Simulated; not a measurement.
# C2H8Al2O3 at 10 levels of theory: results, times and hardware

C2H8Al2O3 has 15 atoms, and is taken here as neutral and with spin multiplicity 1. A run at the CCSD(T)/def2-QZVPP level (650 basis functions) took 3.4 min, on one NVIDIA H100 GPU and 4 threads of an AMD EPYC 7R13 (Zen 3). Every run below took under five minutes.

Neighbour distances: Al–O 1.68 to 1.71 Å, Al–C 1.95 Å, O–H 0.96 Å, C–H 1.10 Å. Single points, run with an electronic-structure code. Hardware for each run: one NVIDIA H100 GPU and 4 threads of an AMD EPYC 7R13 (Zen 3).

| Method | Basis | Energy (hartree) | Dipole (D) | Wall time | Notes |
| --- | --- | --- | --- | --- | --- |
| LDA | def2-TZVPP | −787.48811 | 1.22 | 1.4 s | also forces |
| PBE-D4 | def2-TZVPP | −791.34894 | 1.16 | 1.3 s | also forces |
| B97M-V | def2-TZVPP | −791.78940 | 1.17 | 2.4 s | also forces |
| r²SCAN-D4 | def2-TZVPP | −791.76689 | 1.20 | 1.6 s | also forces |
| B3LYP-D4 | def2-TZVPP | −792.04622 | 1.22 | 1.9 s | also forces |
| PBE0-D4 | def2-TZVPP | −791.40751 | 1.23 | 2.0 s | also forces |
| ωB97M-V | def2-TZVPP | −791.83270 | 1.22 | 3.3 s | also forces |
| PBE-QIDH | def2-TZVPP | −791.19041 | – | 2.3 s |  |
| MP2 | def2-TZVPP | −790.46650 | – | 1.3 s |  |
| CCSD(T) | def2-TZVPP | −790.54932 | – | 6.4 s |  |
| CCSD(T) | def2-QZVPP (650 functions) | −790.66613 | – | 3.4 min |  |

No ratio to PBE-D4/def2-TZVPP is drawn for the higher levels, because of different settings or a GPU on a shared host.

Each time is the wall time of a single run on a shared host, where other jobs can slow it. Other jobs may have used the GPU too. The times of the program are those of a development build of December 2026. Unless noted, its times include a search for a lower state from other starts. Results belong to these settings; their convergence is not shown here.
